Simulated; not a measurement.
How long does RPA@PBE take for C17H13F9O3S2?

C17H13F9O3S2 (SMILES C[S+](c1ccccc1)c1ccccc1.O=S(=O)([O-])C(F)(F)C(F)(F)C(F)(F)C(F)(F)F) has 44 atoms, and is taken here as neutral and with spin multiplicity 1. A run at the RPA@PBE/def2-SVP level (507 basis functions) needed 11 s, on one NVIDIA H100 GPU and 2 threads of an AMD EPYC 7R13 (Zen 3), building on an earlier run. Every run below took under a minute.

Neighbour distances include: S–O 1.46 to 1.50 Å, C–S 1.78 to 1.87 Å, C–F 1.33 to 1.36 Å, C–C 1.40 to 1.55 Å. No bond of normal length joins C13H13S and C4F9O3S, which come within 2.38 Å. Single points, computed with an electronic-structure code. Settings: no search from other starts. Each one ran with one NVIDIA H100 GPU and 2 threads of an AMD EPYC 7R13 (Zen 3).

Method          Basis                       Energy (hartree)  Correlation energy (hartree)  HOMO–LUMO gap (eV)  Dipole (D)  Wall time  Notes
PBE-D3(BJ)-ATM  def2-SVP (507 functions)    −2572.42917       –                             –                   12.58       5.5 s      density fitting; also forces
revPBE-D4       def2-TZVP (1051 functions)  −2576.46072       –                             2.75                –           8.0 s      density fitting; started from an earlier run
r²SCAN-D4       def2-TZVP (1051 functions)  −2576.14312       –                             3.24                13.18       13 s       density fitting; started from an earlier run; also forces
HF              STO-3G (176 functions)      −2533.07939       –                             9.77                –           2.7 s
BHLYP-D4        def2-TZVP (1051 functions)  −2576.19346       –                             7.82                –           8.0 s      density fitting; started from an earlier run
PBE0-D4         def2-TZVP (1051 functions)  −2574.90866       –                             5.21                –           6.0 s      density fitting; started from an earlier run
r²SCAN0-D4      def2-TZVP (1051 functions)  −2575.88393       –                             5.54                –           9.5 s      density fitting; started from an earlier run
MP2             def2-SVP (507 functions)    −2568.82924       −4.71903                      –                   –           8.0 s      39 frozen orbitals; started from an earlier run
RPA@PBE         def2-SVP (507 functions)    −2570.90050       −7.08432                      –                   –           11 s       39 frozen orbitals; started from an earlier run

No ratio to PBE-D3(BJ)-ATM/def2-SVP is drawn for the higher levels, since the runs differ in settings.

The RPA@PBE/def2-SVP run was launched with:
    dft run in.yaml --threads 2 --pin off --events-out ev --progress --plain --max-ram 22528MiB --backend cuda --devices 0, --max-vram 18GiB

Times are wall-clock times, each measured once on a shared host, where other jobs can slow it. Other jobs may have used the GPU too. The program was a development build of December 2026, and later builds may differ in speed. Results belong to these settings; their convergence is not shown here.
